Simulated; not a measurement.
# How long does r²SCAN take for C2HGeNa?

C2HGeNa (SMILES [Na][CH]=[C]=[Ge]) has 5 atoms, and is taken here as neutral and with spin multiplicity 1. A run at the r²SCAN-D4/def2-SVP level (80 basis functions) finished in 4.5 s, on 1 thread of an Intel Xeon at 2.5 GHz (Skylake/Cascade Lake).

Neighbour distances: Ge–C 1.81 Å, Na–C 2.38 Å, C–C 1.29 Å, C–H 1.09 Å. Single points, run with an electronic-structure code. Each one ran with 1 thread of an Intel Xeon at 2.5 GHz (Skylake/Cascade Lake).
- r²SCAN-D4 (def2-SVP, 80 functions; no search from other starts): 4.5 s; energy −2315.53685 hartree
- HF (STO-3G, 38 functions): 1.8 s; energy −2286.79422 hartree

No cost ratio is given, since the runs differ in settings.

The r²SCAN-D4/def2-SVP run was launched with `dft run input.yaml --threads 1 --pin off --max-ram 2610MiB --events-out events.jsonl --progress --plain --runs-dir runs`.

Each time is the wall time of a single run on a host shared with other jobs, which makes it rough. The program was a development build of December 2026, and later builds may differ in speed. Unless noted, its times include a search for a lower state from other starts. Results belong to these settings; their convergence is not shown here.
